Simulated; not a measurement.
# The cost of calculations on BaHg6

The system is a crystal of composition BaHg6. A run at the r²SCAN level (7 atoms, 6×6×10 k mesh) took 12 min, on 1 thread of an Arm Neoverse N1.

Cell: 7 atoms, space group P6/mmm, edges of 8.430, 8.430 and 3.730 Å, angles of 90°, 90° and 120°, 32.80 Å³ per atom. Single points with forces, stress, bands on a path, DOS, Bader charges and populations, run with an electronic-structure code. Settings: a 6×6×10 k mesh; no spin polarisation. Each run used 1 thread of an Arm Neoverse N1.

| Method | Basis | Gap (eV) | Pressure (GPa) | Largest force (eV/Å) | Wall time | Notes |
| --- | --- | --- | --- | --- | --- | --- |
| PBE | PAW, 420 eV | none | 0.0 | 0.007 | 6.7 min | also fields on a grid |
| r²SCAN | PAW, 500 eV | none | −1.3 | 0.067 | 12 min |  |

No ratio is drawn from the two times, since the runs differ in settings.

The r²SCAN run was launched with `dft run input.yaml --threads 1 --pin off --max-ram 2560MiB --backend cpu --events-out ev --progress --plain --runs-dir out`.

Each time is the wall time of a single run on a host shared with other jobs, which makes it rough. The program was a development build of December 2026, and later builds may differ in speed. Results belong to these settings; their convergence is not shown here.
